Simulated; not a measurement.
# CH8SSi2 at 2 levels of theory: results, times and hardware

CH8SSi2 (SMILES C[SiH2][SiH2]S) has 12 atoms, and is taken here as neutral and with spin multiplicity 3, which need not be its ground state. A run at the MP2/aug-cc-pVTZ level (380 basis functions) took 97 s, on 4 threads of an Arm Neoverse V1.

Neighbour distances include: Si–S 2.15 Å, Si–Si 2.34 Å, Si–C 1.87 Å, S–H 1.34 Å. Single points, run with an electronic-structure code. Settings: unrestricted. Hardware for each run: 4 threads of an Arm Neoverse V1.

| Method | Basis | Energy (hartree) | Correlation energy (hartree) | Wall time | Notes |
| --- | --- | --- | --- | --- | --- |
| B3LYP-D3(BJ) | def2-SVP (108 functions) | −1019.66879 | – | 15 s |  |
| MP2 | aug-cc-pVTZ (380 functions) | −1018.43075 | −0.60326 | 97 s | 16 frozen orbitals |

No cost ratio is given, since the runs differ in settings.

The MP2/aug-cc-pVTZ run was launched with `dft run in.yaml --threads 4 --pin off --events-out ev --progress --plain --max-ram 10444MiB`.

Times are wall-clock times, each measured once on a shared host, where other jobs can slow it. The times of the program are those of a development build of December 2026. Unless noted, its times include a search for a lower state from other starts. The results hold for the settings shown, and need not be converged.
